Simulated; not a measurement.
C3H11AlClN at 2 levels of theory: results, times and hardware

C3H11AlClN has 17 atoms, and is taken here with a charge of +1 and with spin multiplicity 2. A run at the r²SCAN0/def2-mTZVPP level (185 basis functions) finished in 4.2 s, on 4 threads of an AMD EPYC 9R45 (Zen 5). Every run below took under ten seconds.

Neighbour distances include: Al–Cl 2.17 Å, Al–N 2.04 Å, Al–C 1.96 Å, C–N 1.47 Å. Single point, computed with an electronic-structure code. Settings: def2-mTZVPP (185 functions); unrestricted; density fitting. r²SCAN0 took 4.2 s on 4 threads of an AMD EPYC 9R45 (Zen 5). Result: energy −878.00165 hartree.

Another geometry was used too. Neighbour distances: Al–Cl 2.71 Å, Al–C 2.45 Å, C–N 1.84 Å, N–H 1.27 Å. No bond of normal length joins its 11 pieces, which come within 1.36 Å. The geometry need not be a minimum. Single point with forces, computed with an electronic-structure code. Settings: x2c-TZVPPall (362 functions); unrestricted. revPBE-D3(BJ) took 9.5 s on 4 threads of an AMD EPYC 9R45 (Zen 5). Result: energy −879.56706 hartree.

The r²SCAN0/def2-mTZVPP run was launched with:
    dft run in.yaml --threads 4 --pin off --events-out ev --progress --plain --max-ram 11315MiB

Each time is the wall time of a single run on a host shared with other jobs, which makes it rough. The program was a development build of December 2026, and later builds may differ in speed. Unless noted, its times include a search for a lower state from other starts. Results belong to these settings; their convergence is not shown here.
